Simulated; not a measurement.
# C4H6ClNSi: results and run times by method

C4H6ClNSi (SMILES NC1=CC=C[SiH]1Cl) has 13 atoms, and is taken here as neutral and with spin multiplicity 1. A run at the CCSD(T)/def2-SVP level (136 basis functions) needed 17 s, on 2 threads of an Intel Xeon 6975P-C (Granite Rapids). Every run below took under a minute.

Neighbour distances include: Si–Cl 2.08 Å, Si–C 1.84 to 1.90 Å, C–N 1.36 Å, C–C 1.36 to 1.47 Å. Single points, computed with an electronic-structure code. Each run used 2 threads of an Intel Xeon 6975P-C (Granite Rapids).

| Method | Basis | Energy (hartree) | Correlation energy (hartree) | Wall time | Notes |
| --- | --- | --- | --- | --- | --- |
| MP2 | def2-TZVPP (323 functions) | −959.11530 | −1.14227 | 14 s | 15 frozen orbitals |
| CCSD(T) | def2-SVP (136 functions) | −958.47976 | −1.00342 | 17 s | 15 frozen orbitals |

No cost ratio is given, since the runs differ in settings.

Another geometry was used too. Neighbour distances include: Si–Cl 2.03 Å, Si–C 1.87 to 1.91 Å, C–N 1.37 Å, C–C 1.35 to 1.44 Å. Single point, computed with an electronic-structure code. Settings: def2-SVP (136 functions); no search from other starts. r²SCAN-D4 took 2.0 s on 2 threads of an Intel Xeon 6975P-C (Granite Rapids). Result: energy −959.93530 hartree, HOMO–LUMO gap 2.68 eV.

The CCSD(T)/def2-SVP run was launched with `dft run input.yaml --threads 2 --pin off --max-ram 5220MiB --events-out events.jsonl --progress --plain --runs-dir runs`.

Times are wall-clock times, each measured once on a shared host, where other jobs can slow it. The program was a development build of December 2026, and later builds may differ in speed. Unless noted, its times include a search for a lower state from other starts. The results hold for the settings shown, and need not be converged.
